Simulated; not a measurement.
# MgSi47O96 at 2 levels of theory: results, times and hardware

The system is a supercell of composition MgSi47O96. A run at the r²SCAN level (144 atoms, 1×1×1 k mesh) needed 78 s, on 8 threads of an Intel Xeon Platinum 8488C (Sapphire Rapids). Every run below took under five minutes.

Cell: 144 atoms, edges of 11.362, 14.372 and 14.189 Å, angles of 90°, 90° and 108.4°, 15.27 Å³ per atom. Single points with forces, computed with an electronic-structure code. Settings: a 1×1×1 k mesh; spin-polarised; total moment held. Hardware for each run: 8 threads of an Intel Xeon Platinum 8488C (Sapphire Rapids).

| Method | Basis | Gap (eV) | Largest force (eV/Å) | Net moment (μB) | Wall time | Notes |
| --- | --- | --- | --- | --- | --- | --- |
| PBE | PAW (an earlier set), 420 eV | 0.21 | 0.015 | 2.00 | 15 s | started from an earlier run |
| r²SCAN | PAW (an earlier set), 500 eV | 0.26 | 0.404 | 2.00 | 78 s |  |

No ratio is drawn from the two times, since the runs differ in settings.

The r²SCAN run was launched with `dft run input.yaml --threads 8 --pin off --max-ram 19783MiB --backend cpu --events-out ev --progress --plain --runs-dir out`.

Times are wall-clock times, each measured once on a host shared with other jobs, which makes it rough. The program was a development build of December 2026, and later builds may differ in speed. With spin, its times can include a search for a lower state. Gaps lie between the cell's highest filled and lowest empty level on the k mesh. The results hold for the settings shown, and need not be converged.
